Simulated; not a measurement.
# How long does PBE0 take for GaAlH3O?

GaAlH3O (SMILES [AlH3-][O][Ga]) has 6 atoms, and is taken here with a charge of −1 and with spin multiplicity 3, which need not be its ground state. A run at the PBE0/def2-TZVPD level (164 basis functions) took 95 s, on 2 threads of an Arm Neoverse V2. Every run below took under five minutes.

Neighbour distances: Ga–O 1.76 Å, Al–O 1.83 Å, Al–H 1.65 Å. Single point, computed with an electronic-structure code. Settings: def2-TZVPD (164 functions); unrestricted. PBE0 took 95 s on 2 threads of an Arm Neoverse V2. Result: energy −2243.88939 hartree.

Another geometry was used too. Neighbour distances: Ga–O 1.72 Å, Al–O 1.75 Å, Al–H 1.63 Å. Single point, run with an electronic-structure code. Settings: def2-SVPD (109 functions); unrestricted; no search from other starts. r²SCAN-D4 took 14 s on 2 threads of an Arm Neoverse V2. Result: energy −2243.85616 hartree.

The highest filled level lies above zero in at least one run, where the extra charge is then held only by the finite basis.

The PBE0/def2-TZVPD run was launched with `dft run input.yaml --threads 2 --pin off --max-ram 4350MiB --events-out events.jsonl --progress --plain --runs-dir runs`.

Times are wall-clock times, each measured once on a host shared with other jobs, which makes it rough. The times of the program are those of a development build of December 2026. Unless noted, its times include a search for a lower state from other starts. Results belong to these settings; their convergence is not shown here.
